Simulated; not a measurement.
# How long does HSE06 take for Hf8TiO16?

The system is a supercell of composition Hf8TiO16. A run at the HSE06 level (25 atoms, 1×1×1 shifted k mesh) finished in 11 s, on one NVIDIA H100 GPU and 2 threads of an AMD EPYC 7R13 (Zen 3), building on an earlier run. Every run below took under a minute.

Cell: 25 atoms, edges of 7.471, 6.784 and 7.336 Å, angles of 63.8°, 65.7° and 61.7°, 11.36 Å³ per atom. Single points with forces, computed with an electronic-structure code. Settings: a 1×1×1 shifted k mesh; no spin polarisation. Hardware for each run: one NVIDIA H100 GPU and 2 threads of an AMD EPYC 7R13 (Zen 3).

| Method | Basis | Gap (eV) | Largest force (eV/Å) | Wall time | Notes |
| --- | --- | --- | --- | --- | --- |
| PBE | PAW (an earlier set), 550 eV | 1.00 | 0.020 | 4.1 s |  |
| r²SCAN | PAW (an earlier set), 500 eV | 1.24 | 0.242 | 7.5 s |  |
| HSE06 | PAW (an earlier set), 420 eV | 2.21 | 0.384 | 11 s | started from an earlier run; also populations and analysis of states |

No ratio to PBE is drawn for r²SCAN or HSE06, since the runs differ in settings. At one k point in this cell, the results of HSE06 may be off.

Times are wall-clock times, each measured once on a shared host, where other jobs can slow it. Other jobs may have used the GPU too. The program was a development build of December 2026, and later builds may differ in speed. Gaps lie between the cell's highest filled and lowest empty level on the k mesh. The 1×1×1 mesh is coarse, and a denser one would cost more. The results hold for the settings shown, and need not be converged.
